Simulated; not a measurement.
# What PBE and PBE0 cost for ReF4

ReF4 (SMILES [F][Re]([F])([F])[F]) has 5 atoms, and is taken here as neutral and with spin multiplicity 2. A run at the PBE0-D4/def2-SVP level (88 basis functions) took 9.7 s, on 4 threads of an Intel Xeon Platinum 8259CL (Cascade Lake). Every run below took under five minutes.

Neighbour distances: Re–F 1.83 Å. Single points, run with an electronic-structure code. Settings: unrestricted; core potential. Each one ran with 4 threads of an Intel Xeon Platinum 8259CL (Cascade Lake).

| Method | Basis | Energy (hartree) | Wall time | Notes |
| --- | --- | --- | --- | --- |
| LDA | def2-TZVPP | −475.32679 | 13 s |  |
| PBE-D4 | def2-TZVPP | −477.64127 | 35 s |  |
| r²SCAN-D4 | def2-TZVPP | −477.84652 | 63 s |  |
| B3LYP-D4 | def2-TZVPP | −477.98282 | 22 s |  |
| PBE0-D4 | def2-SVP (88 functions) | −477.03673 | 9.7 s |  |
| ωB97M-V | def2-TZVPP | −477.75780 | 68 s |  |
| B2PLYP | def2-TZVPP | −477.61195 | 32 s | 4 frozen orbitals |

No ratio to PBE-D4/def2-TZVPP is drawn for the higher levels, because of different settings or searches for a lower state. ⟨S²⟩ of the unrestricted determinant reaches 1.38, against 0.75 for a pure spin state.

The PBE0-D4/def2-SVP run was launched with `dft run input.yaml --threads 4 --pin off --max-ram 10240MiB --backend cpu --events-out ev --progress --plain --runs-dir out`.

Each time is the wall time of a single run on a host shared with other jobs, which makes it rough. The times of the program are those of a development build of December 2026. Unless noted, its times include a search for a lower state from other starts. The results hold for the settings shown, and need not be converged.
